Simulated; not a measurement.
# How long does CCSD(T) take for BSiH2SOCl?

BSiH2SOCl has 7 atoms, and is taken here as neutral and with spin multiplicity 1. A run at the CCSD(T)/def2-TZVPP level (216 basis functions) needed 1.8 min, on 2 threads of an Arm Neoverse V1. Every run below took under five minutes.

Neighbour distances include: Si–S 2.13 Å, B–Cl 1.74 Å, Si–O 1.68 Å, B–S 1.84 Å. Single points, computed with an electronic-structure code. Hardware for each run: 2 threads of an Arm Neoverse V1.

| Method | Basis | Energy (hartree) | Correlation energy (hartree) | HOMO–LUMO gap (eV) | Dipole (D) | Wall time | Notes |
| --- | --- | --- | --- | --- | --- | --- | --- |
| LDA | def2-TZVPP (216 functions) | −1244.59238 | – | 5.16 | – | 1.8 s |  |
| BLYP-D4 | def2-TZVPP (216 functions) | −1249.39829 | – | 5.25 | – | 3.2 s |  |
| B97M-V | def2-TZVPP (216 functions) | −1249.11491 | – | 5.92 | – | 14 s |  |
| r²SCAN-D4 | def2-TZVPP (216 functions) | −1249.28523 | – | 5.94 | 1.99 | 8.0 s | also forces |
| CAM-B3LYP-D4 | def2-TZVPP (216 functions) | −1249.41063 | – | 9.69 | – | 6.0 s |  |
| HSE06-D4 | def2-TZVPP (216 functions) | −1248.87081 | – | 6.61 | – | 5.5 s |  |
| PBE0-D4 | def2-TZVPP (216 functions) | −1248.89756 | – | 7.38 | – | 4.5 s |  |
| B2PLYP | def2-TZVPP (216 functions) | −1248.96866 | – | – | – | 8.0 s | 17 frozen orbitals |
| MP2 | def2-QZVPP (384 functions) | −1247.84131 | −0.86923 | – | – | 23 s | 17 frozen orbitals |
| RPA@PBE | def2-TZVPP (216 functions) | −1248.17649 | −1.30731 | – | – | 6.5 s | 17 frozen orbitals |
| CCSD(T) | def2-TZVPP (216 functions) | −1247.81369 | −0.87898 | – | – | 1.8 min | 17 frozen orbitals |

With matching settings and hardware, B2PLYP/def2-TZVPP took about 4.5 times as long as LDA/def2-TZVPP, RPA@PBE/def2-TZVPP about 3.6 times and CCSD(T)/def2-TZVPP about 59 times. No ratio to LDA/def2-TZVPP is drawn for r²SCAN-D4/def2-TZVPP or MP2/def2-QZVPP, since the runs differ in settings.

Neighbour distances at the start include: Si–S 2.16 Å, B–Cl 1.75 Å, Si–O 1.73 Å, B–S 1.86 Å. Geometry optimisations, run with an electronic-structure code.

| Method | Basis | Energy (hartree) | Dipole (D) | Wall time | Hardware |
| --- | --- | --- | --- | --- | --- |
| r²SCAN-D4 | def2-SVP (92 functions) | −1248.76765 | 2.26 | 34 s | 1 thread, Intel Xeon Platinum 8488C (Sapphire Rapids) |
| PBE0-D4 | def2-TZVP (185 functions) | −1248.89715 | 2.03 | 49 s | 2 threads, Arm Neoverse V1 |

No cost ratio is given, since the runs differ in hardware and settings.

The CCSD(T)/def2-TZVPP run was launched with `dft run in.yaml --threads 2 --pin off --events-out ev --progress --plain --max-ram 4352MiB`.

Times are wall-clock times, each measured once on a shared host, where other jobs can slow it. The times of the program are those of a development build of December 2026. Unless noted, its times include a search for a lower state from other starts. Results belong to these settings; their convergence is not shown here.
